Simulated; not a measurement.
# What PBE and ωB97X-V cost for CH8AlPSi

CH8AlPSi (SMILES C[SiH2][PH][AlH2]) has 12 atoms, and is taken here as neutral and with spin multiplicity 1. A geometry optimisation at the ωB97X-V/def2-SVP level (108 basis functions) took 3.2 min, on 1 thread of an Arm Neoverse V1.

Neighbour distances at the start include: Si–P 2.28 Å, Al–P 2.32 Å, Si–C 1.89 Å, P–H 1.44 Å. Geometry optimisations, computed with an electronic-structure code. Settings: def2-SVP (108 functions). Hardware for each run: 1 thread of an Arm Neoverse V1.

| Method | Energy (hartree) | Dipole (D) | Wall time |
| --- | --- | --- | --- |
| PBE-D4 | −915.39225 | 2.51 | 2.3 min |
| ωB97X-V | −915.74767 | 1.06 | 3.2 min |

No cost ratio is given, because of possibly different numbers of steps.

The ωB97X-V run was launched with `dft run input.yaml --threads 1 --pin off --max-ram 2560MiB --backend cpu --events-out ev --progress --plain --runs-dir out`.

Each time is the wall time of a single run on a host shared with other jobs, which makes it rough. The program was a development build of December 2026, and later builds may differ in speed. Unless noted, its times include a search for a lower state from other starts. The results hold for the settings shown, and need not be converged.
